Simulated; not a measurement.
# Timings for Sr2MoZnO6: PBE and r²SCAN

The system is a crystal of composition Sr2MoZnO6. A run at the r²SCAN level (10 atoms, 6×6×6 k mesh) needed 9.7 s, on 2 threads of an Arm Neoverse V2. Every run below took under ten seconds.

Cell: 10 atoms, space group Fm-3m, edges of 5.605 Å, angles of 60°, 12.45 Å³ per atom. Single points with forces, stress and bands on a path, run with an electronic-structure code. Settings: a 6×6×6 k mesh; no spin polarisation. Each run used 2 threads of an Arm Neoverse V2.
- PBE (plane waves to 420 eV with PAW): 4.3 s; gap 2.10 eV, pressure 4.6 GPa, largest force 0.119 eV/Å
- r²SCAN (plane waves to 500 eV with PAW): 9.7 s; gap 2.38 eV, pressure 0.0 GPa, largest force 0.000 eV/Å

No cost ratio is given, since the runs differ in settings.

The r²SCAN run was launched with `dft run input.yaml --threads 2 --pin off --max-ram 3686MiB --backend cpu --events-out ev --progress --plain --runs-dir out`.

Times are wall-clock times, each measured once on a host shared with other jobs, which makes it rough. The program was a development build of December 2026, and later builds may differ in speed. Gaps are read on the k mesh, which can miss the band edges. The results hold for the settings shown, and need not be converged.
